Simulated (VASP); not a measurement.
# CoNiSe2 at 3 levels of theory: results, times and hardware

The system is a crystal of composition CoNiSe2. A run at the r²SCAN level (4 atoms, 6×6×4 k mesh) finished in 6.4 min in VASP, with 1 MPI rank on an Intel Xeon Platinum 8259CL (Cascade Lake).

Cell: 4 atoms, space group P-3m1, edges of 3.655, 3.655 and 5.172 Å, angles of 90°, 90° and 120°, 14.96 Å³ per atom. Single points with forces and stress, computed with VASP 6.6.1.
- PBE (plane waves to 600 eV with PAW (Co, Ni, Se); 8×8×5 mesh; spin-polarised; also populations and fields on a grid): 3.0 min with 1 MPI rank on an Intel Xeon Platinum 8559C (Emerald Rapids); no gap, pressure 1.2 GPa, largest force 0.049 eV/Å
- PBEsol (plane waves to 600 eV with PAW (Co, Ni, Se); 12×12×8 mesh; no spin polarisation): 2.4 min with 1 MPI rank on an AMD EPYC (Zen 5); no gap, pressure −5.4 GPa, largest force 0.001 eV/Å
- r²SCAN (plane waves to 520 eV with PAW (Co, Ni, Se); 6×6×4 mesh; spin-polarised; also populations): 6.4 min with 1 MPI rank on an Intel Xeon Platinum 8259CL (Cascade Lake); no gap, pressure −1.1 GPa, largest force 0.063 eV/Å

No ratio to PBE is drawn for r²SCAN, since the runs differ in hardware and settings. The time of r²SCAN includes a first step with PBE, which took 76 s.

Each step of the r²SCAN run was launched with `mpirun -np 1 vasp_std > vasp.out`.

Each time is the wall time of a single run on a host shared with other jobs, which makes it rough. Some runs may not have reached the lowest state. The results hold for the settings shown, and need not be converged.
